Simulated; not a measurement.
# Timings for C4H2Cd: PBE, PBE0 and more

C4H2Cd has 7 atoms, and is taken here with a charge of +1 and with spin multiplicity 2. A run at the PBE0-D4/def2-TZVP level (176 basis functions) needed 16 s, on 4 threads of an Arm Neoverse V1, building on an earlier run.

Neighbour distances: Cd–C 2.03 Å, C–C 1.23 Å, C–H 1.08 Å. Single points, run with an electronic-structure code. Settings: def2-TZVP (176 functions); unrestricted; no search from other starts; core potential; started from an earlier run. Hardware for each run: 4 threads of an Arm Neoverse V1.
- PBE-D4: 11 s; energy −320.76573 hartree
- r²SCAN-D4: 14 s; energy −320.92064 hartree
- PBE0-D4: 16 s; energy −320.74809 hartree

No ratio to PBE-D4 is drawn for r²SCAN-D4 or PBE0-D4, because of a start from an earlier run.

The PBE0-D4 run was launched with `dft run in.yaml --threads 4 --pin off --events-out ev --progress --plain --max-ram 3916MiB`.

Times are wall-clock times, each measured once on a shared host, where other jobs can slow it. The program was a development build of December 2026, and later builds may differ in speed. The results hold for the settings shown, and need not be converged.
